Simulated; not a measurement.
# ScInSb2: results and run times by method

The system is a crystal of composition ScInSb2. A relaxation of cell and atoms at the r²SCAN level (4 atoms, 6×6×4 k mesh) needed 2.5 min, on 2 threads of an AMD EPYC (Zen 3).

Starting cell: 4 atoms, space group P-4m2, edges of 4.680, 4.680 and 6.536 Å, angles of 90°, 35.79 Å³ per atom. Relaxation of cell and atoms, run with an electronic-structure code. Settings: plane waves to 500 eV with PAW; a 6×6×4 k mesh; no spin polarisation. r²SCAN took 2.5 min on 2 threads of an AMD EPYC (Zen 3). Result: relaxed volume 35.73 Å³/atom, gap 0.77 eV.

Starting cell: 4 atoms, space group P-4m2, edges of 4.749, 4.749 and 6.715 Å, angles of 90°, 37.87 Å³ per atom. Relaxation of cell and atoms, run with an electronic-structure code. Settings: plane waves to 420 eV with PAW; an 8×8×6 k mesh; no spin polarisation. PBEsol took 75 s on 2 threads of an Arm Neoverse V2. Result: relaxed volume 34.92 Å³/atom, gap 0.45 eV.

The r²SCAN run was launched with `dft run input.yaml --threads 2 --pin off --max-ram 5120MiB --backend cpu --events-out ev --progress --plain --runs-dir out`.

Each time is the wall time of a single run on a shared host, where other jobs can slow it. The times of the program are those of a development build of December 2026. Gaps are read on the k mesh, which can miss the band edges. The results hold for the settings shown, and need not be converged.
